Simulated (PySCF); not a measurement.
# What LDA and HSE06 cost for C4H7O

C4H7O (SMILES [CH-]1CCCO1) has 12 atoms, and is taken here with a charge of −1 and with spin multiplicity 1. A run at the HSE06/ma-def2-TZVP level (217 basis functions) took 17 s in PySCF, on 1 thread of an Intel Xeon Platinum 8581C (Emerald Rapids). Every run below took under a minute.

Neighbour distances: C–O 1.40 to 1.46 Å, C–C 1.52 to 1.56 Å, C–H 1.10 to 1.13 Å. Single points, run with PySCF 2.14.0 (with in-house routines). Settings: ma-def2-TZVP (217 functions); density fitting. Each one ran with 1 thread of an Intel Xeon Platinum 8581C (Emerald Rapids).
- LDA: 13 s; energy −229.88513 hartree, HOMO–LUMO gap 1.17 eV
- BLYP-D3(BJ): 18 s; energy −231.79512 hartree, HOMO–LUMO gap 1.08 eV
- r²SCAN-D3(BJ): 26 s; energy −231.73807 hartree, HOMO–LUMO gap 1.47 eV
- CAM-B3LYP-D3(BJ): 10 s; energy −231.76117 hartree, HOMO–LUMO gap 3.93 eV
- HSE06: 17 s; energy −231.61747 hartree, HOMO–LUMO gap 1.65 eV
- PBE0-D3(BJ): 8.6 s; energy −231.60498 hartree, HOMO–LUMO gap 2.31 eV

On like hardware and at like settings, PBE0-D3(BJ) took about 0.67 times as long as LDA. A ratio under one can come from fewer iterations or a quieter host. No ratio to LDA is drawn for r²SCAN-D3(BJ), since the runs differ in settings. The highest filled level lies above zero in at least one run, where the extra charge is then held only by the finite basis.

Times are wall-clock times, each measured once on a host shared with other jobs, which makes it rough. The results hold for the settings shown, and need not be converged.
